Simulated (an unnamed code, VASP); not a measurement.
How long does HSE06 take for Cd12Sn8Te12?

The system is an interface cell of composition Cd12Sn8Te12. A run at the HSE06 level (32 atoms, 4×3×1 k mesh) needed 1.8 min in the unnamed code, on one NVIDIA GB300 GPU and 8 threads of an Arm Neoverse V2.

Cell: 32 atoms, edges of 4.624, 6.540 and 36.666 Å, angles of 90°. Single point with forces, populations and analysis of states, computed with the unnamed code. Settings: plane waves to 420 eV with PAW; a 4×3×1 k mesh; no spin polarisation. HSE06 took 1.8 min on one NVIDIA GB300 GPU and 8 threads of an Arm Neoverse V2. Result: gap 0.33 eV, largest force 0.167 eV/Å.

The cell is the same as above. Single point with forces and stress, computed with VASP 6.6.1. Settings: plane waves to 400 eV with PAW (Cd, Sn_d, Te); a 6×4×1 k mesh; no spin polarisation. PBEsol result: gap 0.21 eV, largest force 0.019 eV/Å.

The HSE06 run was launched with:
    dft run in.yaml --threads 8 --pin off --max-ram 118750MiB --runs-dir r --events-out ev --progress --plain --backend cuda --devices 0,

Times are wall-clock times, each measured once on a host shared with other jobs, which makes it rough. Other jobs may have used the GPU too. The times of the unnamed code are those of a development build of December 2026. Gaps lie between the cell's highest filled and lowest empty level on the k mesh. The results hold for the settings shown, and need not be converged.
